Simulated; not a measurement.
# The cost of calculations on CHBrGaI

CHBrGaI (SMILES [Br][Ga+][CH]I) has 5 atoms, and is taken here with a charge of +1 and with spin multiplicity 2. A run at the CCSD(T)/def2-SVP level (109 basis functions) needed 78 s, on 2 threads of an Arm Neoverse V1. Every run below took under five minutes.

Neighbour distances: Ga–Br 2.20 Å, C–I 2.04 Å, Ga–C 1.88 Å, C–H 1.10 Å. Single points, run with an electronic-structure code. Settings: unrestricted; core potential. Each run used 2 threads of an Arm Neoverse V1.

| Method | Basis | Energy (hartree) | Correlation energy (hartree) | Wall time | Notes |
| --- | --- | --- | --- | --- | --- |
| PBE0 | def2-TZVPD (216 functions) | −4834.57275 | – | 20 s | also forces |
| MP2 | def2-TZVPP (191 functions) | −4831.63992 | −1.10020 | 17 s | 23 frozen orbitals |
| CCSD(T) | def2-SVP (109 functions) | −4830.60133 | −0.68378 | 78 s | 23 frozen orbitals |

No ratio to PBE0/def2-TZVPD is drawn for MP2/def2-TZVPP or CCSD(T)/def2-SVP, since the runs differ in settings.

Another geometry was used too. Neighbour distances: Ga–Br 2.31 Å, C–I 2.04 Å, Ga–C 2.10 Å, C–H 1.09 Å. Single point, run with an electronic-structure code. Settings: def2-SVP (109 functions); unrestricted; no search from other starts; core potential. r²SCAN-D4 took 4.8 s on 2 threads of an Arm Neoverse V1. Result: energy −4834.60358 hartree.

The CCSD(T)/def2-SVP run was launched with `dft run input.yaml --threads 2 --pin off --max-ram 4350MiB --events-out events.jsonl --progress --plain --runs-dir runs`.

Each time is the wall time of a single run on a shared host, where other jobs can slow it. The program was a development build of December 2026, and later builds may differ in speed. Unless noted, its times include a search for a lower state from other starts. Results belong to these settings; their convergence is not shown here.
